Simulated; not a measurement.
# How long does CCSD(T) take for CHOSe?

CHOSe has 4 atoms, and is taken here with a charge of +1 and with spin multiplicity 1. A run at the CCSD(T)/def2-TZVPP level (124 basis functions) finished in 12 s, on 2 threads of an Arm Neoverse V1. Every run below took under a minute.

Neighbour distances: Se–O 1.81 Å, C–O 1.14 Å, C–H 1.09 Å. Single points, computed with an electronic-structure code. Settings: def2-TZVPP (124 functions). Each one ran with 2 threads of an Arm Neoverse V1.

| Method | Energy (hartree) | Correlation energy (hartree) | HOMO–LUMO gap (eV) | Wall time | Notes |
| --- | --- | --- | --- | --- | --- |
| PBE-D4 | −2514.59450 | – | – | 1.4 s |  |
| r²SCAN-D4 | −2514.99016 | – | – | 2.8 s |  |
| B3LYP-D4 | −2515.10156 | – | – | 1.9 s |  |
| PBE0-D4 | −2514.64423 | – | 3.79 | 1.8 s |  |
| ωB97M-V | −2514.87962 | – | – | 6.0 s |  |
| CCSD(T) | −2513.41155 | −0.68810 | – | 12 s | 11 frozen orbitals |

On like hardware and at like settings, r²SCAN-D4 took about 1.9 times as long as PBE-D4, ωB97M-V about 4.1 times and CCSD(T) about 7.9 times.

The CCSD(T) run was launched with `dft run in.yaml --threads 2 --pin off --events-out ev --progress --plain --max-ram 4352MiB`.

Each time is the wall time of a single run on a shared host, where other jobs can slow it. The program was a development build of December 2026, and later builds may differ in speed. Unless noted, its times include a search for a lower state from other starts. The results hold for the settings shown, and need not be converged.
